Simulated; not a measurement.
# Nb2MoTe6 at 3 levels of theory: results, times and hardware

The system is a crystal of composition Nb2MoTe6. A run at the r²SCAN level (9 atoms, 6×6×6 k mesh) took 2.3 min, on 4 threads of an Arm Neoverse V1.

Cell: 9 atoms, space group P-31m, edges of 6.268, 6.268 and 7.839 Å, angles of 90°, 90° and 120°, 29.63 Å³ per atom. Single points with forces and stress, computed with an electronic-structure code. Settings: no spin polarisation. Each run used 4 threads of an Arm Neoverse V1.
- PBE (plane waves to 420 eV with PAW; 6×6×4 mesh): 7.9 s; no gap, pressure 0.0 GPa, largest force 0.012 eV/Å
- PBEsol (plane waves to 420 eV with PAW; 6×6×6 mesh; also bands on a path, DOS, Bader charges, populations and fields on a grid): 91 s; no gap, pressure −3.0 GPa, largest force 0.303 eV/Å
- r²SCAN (plane waves to 500 eV with PAW; 6×6×6 mesh; also bands on a path, DOS, Bader charges, populations and fields on a grid): 2.3 min; no gap, pressure −0.5 GPa, largest force 0.185 eV/Å

No ratio to PBE is drawn for r²SCAN, since the runs differ in settings.

The r²SCAN run was launched with `dft run input.yaml --threads 4 --pin off --max-ram 8192MiB --backend cpu --events-out ev --progress --plain --runs-dir out`.

Each time is the wall time of a single run on a shared host, where other jobs can slow it. The program was a development build of December 2026, and later builds may differ in speed. The results hold for the settings shown, and need not be converged.
